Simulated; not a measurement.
# How long does CCSDT(Q) take for GaGePH?

GaGePH has 4 atoms, and is taken here as neutral and with spin multiplicity 2. A run at the CCSDT(Q)/cc-pVDZ level (77 basis functions) finished in 1.8 min, on 1 thread of an Arm Neoverse V1.

Neighbour distances: Ga–Ge 2.73 Å, Ge–P 2.23 Å, Ga–P 2.44 Å, P–H 1.42 Å. Single points, run with an electronic-structure code. Each run used 1 thread of an Arm Neoverse V1.

| Method | Basis | Energy (hartree) | Correlation energy (hartree) | Dipole (D) | Wall time | Notes |
| --- | --- | --- | --- | --- | --- | --- |
| PBE | cc-pVDZ (77 functions) | −4342.98248 | – | – | 13 s | unrestricted |
| r²SCAN | cc-pVDZ (77 functions) | −4343.68695 | – | 0.45 | 16 s | unrestricted; also forces |
| HF | cc-pVDZ (77 functions) | −4339.85782 | – | – | 9.5 s | unrestricted |
| B3LYP | cc-pVDZ (77 functions) | −4343.85300 | – | – | 7.5 s | unrestricted |
| r²SCAN0 | cc-pVDZ (77 functions) | −4343.63623 | – | – | 25 s | unrestricted |
| ωB97M-V | cc-pVDZ (77 functions) | −4343.49871 | – | 0.62 | 40 s | unrestricted; also forces |
| B2PLYP | cc-pVDZ (77 functions) | −4342.76993 | – | – | 11 s | 33 frozen orbitals; unrestricted |
| MP2 | 6-31G (73 functions) | −4339.32495 | −0.12737 | – | 6.5 s | 33 frozen orbitals; unrestricted |
| RPA@PBE | cc-pVDZ (77 functions) | −4340.24565 | −0.43493 | – | 21 s | 33 frozen orbitals; unrestricted |
| MRCISD+Q(9,9) | cc-pVDZ (77 functions) | −4340.14262 | – | – | 57 s | frozen core; restricted open-shell |
| CCSD(T) | cc-pVDZ (77 functions) | −4340.14344 | −0.29235 | – | 37 s | 33 frozen orbitals; restricted open-shell; also forces |
| CCSDT(Q) | cc-pVDZ (77 functions) | −4340.14639 | −0.28856 | – | 1.8 min | 33 frozen orbitals; unrestricted |

No ratio to PBE/cc-pVDZ is drawn for the higher levels, because of different settings or searches for a lower state.

The CCSDT(Q)/cc-pVDZ run was launched with `dft run in.yaml --threads 1 --pin off --events-out ev --progress --plain --max-ram 2393MiB`.

Times are wall-clock times, each measured once on a shared host, where other jobs can slow it. The times of the program are those of a development build of December 2026. Unless noted, its times include a search for a lower state from other starts. Results belong to these settings; their convergence is not shown here.
